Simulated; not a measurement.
# How long does CCSD(T) take for C6H19HfN3O?

C6H19HfN3O has 30 atoms, and is taken here as neutral and with spin multiplicity 1. A run at the CCSD(T)/def2-TZVPP level (632 basis functions) took 2.1 min, on one NVIDIA H100 GPU and 11 threads of an AMD EPYC 7R13 (Zen 3). Every run below took under five minutes.

Neighbour distances include: Hf–O 1.95 Å, Hf–N 2.05 Å, Hf–C 2.99 to 3.04 Å, C–N 1.44 Å. Single points, run with an electronic-structure code. Settings: core potential. Each one ran with one NVIDIA H100 GPU and 11 threads of an AMD EPYC 7R13 (Zen 3).

| Method | Basis | Energy (hartree) | Correlation energy (hartree) | HOMO–LUMO gap (eV) | Dipole (D) | Wall time | Notes |
| --- | --- | --- | --- | --- | --- | --- | --- |
| BLYP-D4 | def2-TZVPP (632 functions) | −527.73536 | – | 4.07 | – | 2.2 s |  |
| revPBE-D4 | def2-TZVPP (632 functions) | −527.88219 | – | 4.18 | – | 2.4 s |  |
| B97M-V | def2-TZVPP (632 functions) | −527.87995 | – | 4.49 | – | 3.4 s |  |
| r²SCAN-D4 | def2-TZVPP (632 functions) | −527.66700 | – | 4.85 | 0.70 | 3.1 s | also forces |
| CAM-B3LYP-D4 | def2-TZVPP (632 functions) | −527.65953 | – | 8.14 | – | 2.5 s |  |
| HSE06-D4 | def2-TZVPP (632 functions) | −527.32440 | – | 5.33 | – | 2.5 s |  |
| PBE0-D4 | def2-TZVPP (632 functions) | −527.35416 | – | 6.08 | – | 2.4 s |  |
| B2PLYP | def2-TZVPP (632 functions) | −527.40375 | – | – | – | 3.7 s | 10 frozen orbitals |
| MP2 | def2-QZVPP (1221 functions) | −526.76426 | −2.45505 | – | – | 7.0 s | 10 frozen orbitals |
| RPA@PBE | def2-TZVPP (632 functions) | −527.81227 | −3.66333 | – | – | 4.9 s | 10 frozen orbitals |
| CCSD(T) | def2-TZVPP (632 functions) | −526.73849 | −2.45271 | – | – | 2.1 min | 10 frozen orbitals |

No ratio to BLYP-D4/def2-TZVPP is drawn for the higher levels, because of different settings or a GPU on a shared host.

The CCSD(T)/def2-TZVPP run was launched with `dft run in.yaml --threads 11 --pin off --events-out ev --progress --plain --max-ram 166912MiB --backend cuda --devices 0, --max-vram 75GiB`.

Each time is the wall time of a single run on a shared host, where other jobs can slow it. The times of the program are those of a development build of December 2026. Unless noted, its times include a search for a lower state from other starts. Results belong to these settings; their convergence is not shown here.
